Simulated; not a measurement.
Timings for CH8GaN: PBE, CCSD(T) and more

CH8GaN has 11 atoms, and is taken here as neutral and with spin multiplicity 1. A run at the CCSD(T)/def2-TZVPP level (222 basis functions) finished in 63 s, on 4 threads of an Arm Neoverse V2. Every run below took under five minutes.

Neighbour distances: Ga–N 1.82 Å, Ga–H 1.56 Å, N–H 1.01 Å, C–H 1.09 Å. No bond of normal length joins GaNH4 and CH4, which come within 2.93 Å. The geometry need not be a minimum. Single points, run with an electronic-structure code. Hardware for each run: 4 threads of an Arm Neoverse V2.

Method     Basis                       Energy (hartree)  Correlation energy (hartree)  HOMO–LUMO gap (eV)  Wall time  Notes
BLYP-D4    def2-TZVPP (222 functions)  −2022.59982       –                             –                   1.2 s
PBE-D4     def2-TZVPP (222 functions)  −2022.14506       –                             –                   1.1 s
B97M-V     def2-TZVPP (222 functions)  −2022.19811       –                             –                   4.9 s
r²SCAN-D4  def2-TZVPP (222 functions)  −2022.50178       –                             –                   2.1 s
HF         STO-3G (36 functions)       −1996.67439       –                             –                   0.10 s
B3LYP-D4   def2-TZVPP (222 functions)  −2022.64623       –                             –                   1.4 s
PBE0-D4    def2-TZVPP (222 functions)  −2022.20040       –                             6.80                1.6 s
ωB97M-V    def2-TZVPP (222 functions)  −2022.39936       –                             –                   4.9 s
PBE-QIDH   def2-TZVPP (222 functions)  −2021.84948       –                             –                   2.9 s      11 frozen orbitals
MP2        def2-QZVPP (443 functions)  −2021.25161       −0.93440                      –                   12 s       11 frozen orbitals
RPA@PBE    def2-TZVPP (222 functions)  −2021.32060       −1.10094                      –                   3.7 s      11 frozen orbitals
CCSD(T)    def2-TZVPP (222 functions)  −2020.98688       −0.71593                      –                   63 s       11 frozen orbitals

At the same numerical settings on the same kind of machine, PBE-QIDH/def2-TZVPP took about 2.6 times as long as PBE-D4/def2-TZVPP, RPA@PBE/def2-TZVPP about 3.3 times and CCSD(T)/def2-TZVPP about 57 times. No ratio to PBE-D4/def2-TZVPP is drawn for MP2/def2-QZVPP, since the runs differ in settings.

The CCSD(T)/def2-TZVPP run was launched with:
    dft run in.yaml --threads 4 --pin off --events-out ev --progress --plain --max-ram 9574MiB

Times are wall-clock times, each measured once on a shared host, where other jobs can slow it. The times of the program are those of a development build of December 2026. Unless noted, its times include a search for a lower state from other starts. Results belong to these settings; their convergence is not shown here.
